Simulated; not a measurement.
# What r²SCAN and CCSD(T) cost for C4H9BrOSi

C4H9BrOSi (SMILES C=C(Br)O[SiH](C)C) has 16 atoms, and is taken here as neutral and with spin multiplicity 1. A run at the CCSD(T)/def2-SVP level (165 basis functions) needed 72 s, on 4 threads of an Arm Neoverse V1. Every run below took under five minutes.

Neighbour distances include: C–Br 1.92 Å, Si–O 1.71 Å, Si–C 1.86 to 1.87 Å, C–O 1.32 Å. Single points, computed with an electronic-structure code. Hardware for each run: 4 threads of an Arm Neoverse V1.

| Method | Basis | Energy (hartree) | Correlation energy (hartree) | Wall time | Notes |
| --- | --- | --- | --- | --- | --- |
| MP2 | def2-TZVPP (371 functions) | −3094.37712 | −1.31213 | 14 s | 19 frozen orbitals |
| CCSD(T) | def2-SVP (165 functions) | −3093.53908 | −1.16394 | 72 s | 19 frozen orbitals |

No ratio is drawn from the two times, since the runs differ in settings.

Another geometry was used too. Neighbour distances include: C–Br 1.93 Å, Si–O 1.66 Å, Si–C 1.89 to 1.90 Å, C–O 1.31 Å. Single point, run with an electronic-structure code. Settings: def2-SVP (165 functions); no search from other starts. r²SCAN-D4 took 2.7 s on 4 threads of an Arm Neoverse V1. Result: energy −3096.00477 hartree.

The CCSD(T)/def2-SVP run was launched with `dft run input.yaml --threads 4 --pin off --max-ram 7830MiB --events-out events.jsonl --progress --plain --runs-dir runs`.

Times are wall-clock times, each measured once on a shared host, where other jobs can slow it. The program was a development build of December 2026, and later builds may differ in speed. Unless noted, its times include a search for a lower state from other starts. Results belong to these settings; their convergence is not shown here.
